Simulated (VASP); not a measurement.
# TiNi5Al6 at 3 levels of theory: results, times and hardware

The system is a crystal of composition TiNi5Al6. A run at the r²SCAN level (12 atoms, 10×10×4 k mesh) took 47 min in VASP, with 1 MPI rank on an AMD EPYC (Zen 5).

Cell: 12 atoms, space group P4/mmm, edges of 4.081, 4.081 and 9.252 Å, angles of 90°, 12.84 Å³ per atom. Single points with forces and stress, run with VASP 6.6.1. Settings: a 10×10×4 k mesh; no spin polarisation.

| Method | Basis | Gap (eV) | Pressure (GPa) | Largest force (eV/Å) | Wall time | Hardware | Notes |
| --- | --- | --- | --- | --- | --- | --- | --- |
| LDA | PAW (Al, Ni, Ti_sv), 600 eV | none | −9.2 | 0.076 | 11 min | 1 MPI rank, Intel Xeon | also fields on a grid |
| PBE | PAW (Al, Ni, Ti_sv), 520 eV | none | −0.1 | 0.007 | 23 min | 1 MPI rank, Intel Xeon Platinum 8259CL (Cascade Lake) |  |
| r²SCAN | PAW (Al, Ni, Ti_sv), 660 eV | none | −4.4 | 0.128 | 47 min | 1 MPI rank, AMD EPYC (Zen 5) |  |

No ratio to PBE is drawn for r²SCAN, since the runs differ in hardware and settings. The time of r²SCAN includes a first step with PBE, which took 12 min.

Each step of the r²SCAN run was launched with `mpirun -np 1 vasp_std > vasp.out`.

Times are wall-clock times, each measured once on a host shared with other jobs, which makes it rough. Results belong to these settings; their convergence is not shown here.
